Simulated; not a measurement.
# CH6FSi2: results and run times by method

CH6FSi2 (SMILES C[SiH][SiH2]F) has 10 atoms, and is taken here as neutral and with spin multiplicity 2. A run at the r²SCAN-D4/def2-SVP level (94 basis functions) took 2.8 s, on 2 threads of an Arm Neoverse V1. Every run below took under ten seconds.

Neighbour distances include: Si–Si 2.28 Å, Si–F 1.62 Å, Si–C 1.91 Å, Si–H 1.46 to 1.48 Å. Single points, computed with an electronic-structure code. Settings: unrestricted. Each one ran with 2 threads of an Arm Neoverse V1.

| Method | Basis | Energy (hartree) | Wall time | Notes |
| --- | --- | --- | --- | --- |
| r²SCAN-D4 | def2-SVP (94 functions) | −720.13434 | 2.8 s | no search from other starts |
| HF | STO-3G (34 functions) | −710.12557 | 0.16 s |  |

No cost ratio is given, since the runs differ in settings.

The r²SCAN-D4/def2-SVP run was launched with `dft run input.yaml --threads 2 --pin off --max-ram 4350MiB --events-out events.jsonl --progress --plain --runs-dir runs`.

Times are wall-clock times, each measured once on a host shared with other jobs, which makes it rough. The times of the program are those of a development build of December 2026. Unless noted, its times include a search for a lower state from other starts. The results hold for the settings shown, and need not be converged.
